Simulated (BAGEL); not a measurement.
# How long does B3LYP take for C2H3BCl2?

C2H3BCl2 has 8 atoms, and is taken here with a charge of +2 and with spin multiplicity 1. A run at the B3LYP/cc-pVDZ level (93 basis functions) needed 19 s in BAGEL, on 1 thread of an Arm Neoverse V2. Every run below took under a minute.

Neighbour distances: B–Cl 1.67 to 1.69 Å, C–C 1.31 Å, B–C 1.63 Å, C–H 1.08 to 1.09 Å. Single points, run with BAGEL 1.2.2. Settings: cc-pVDZ (93 functions); density fitting with qzvpp-jkfit. Hardware for each run: 1 thread of an Arm Neoverse V2.
- HF: 2.9 s; energy −1020.26045 hartree, HOMO–LUMO gap 6.34 eV
- B3LYP: 19 s; energy −1022.37150 hartree, HOMO–LUMO gap 0.81 eV
- PBE0: 20 s; energy −1021.90145 hartree, HOMO–LUMO gap 1.01 eV

No ratio to HF is drawn for B3LYP or PBE0, because of a very short run.

The B3LYP run was launched with `BAGEL_NUM_THREADS=1 BAGEL input.json > input.out`.

Times are wall-clock times, each measured once on a host shared with other jobs, which makes it rough. The results hold for the settings shown, and need not be converged.
